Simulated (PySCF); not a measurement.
# The cost of calculations on ErNH3F3

ErNH3F3 has 8 atoms, and is taken here as neutral and with spin multiplicity 1. A run at the B3LYP level (104 basis functions) finished in 5.0 s in PySCF, on 2 threads of an Arm Neoverse V2, building on an earlier run. Every run below took under ten seconds.

Neighbour distances: Er–F 2.02 Å, Er–N 2.48 Å, N–H 1.03 Å. Single points with forces, run with PySCF 2.14.0. Settings: Er lcecp-1-SVP with ECP57, F def2-SVP, N def2-SVP, H def2-SVP (104 functions); density fitting; 11 f electrons in the core, outside the multiplicity; started from an earlier run. Hardware for each run: 2 threads of an Arm Neoverse V2.

| Method | Energy (hartree) | HOMO–LUMO gap (eV) | Dipole (D) | Wall time |
| --- | --- | --- | --- | --- |
| BLYP | −394.28883 | 5.82 | 6.35 | 4.8 s |
| B3LYP | −394.38051 | 8.00 | 6.47 | 5.0 s |
| CAM-B3LYP | −394.23991 | 10.86 | 6.52 | 6.4 s |
| TPSSh | −394.34076 | 7.35 | 6.43 | 7.1 s |

No ratio to BLYP is drawn for B3LYP, CAM-B3LYP or TPSSh, because of a start from an earlier run.

The B3LYP run was launched with `OMP_NUM_THREADS=2 python run.py`.

Each time is the wall time of a single run on a shared host, where other jobs can slow it. Results belong to these settings; their convergence is not shown here.
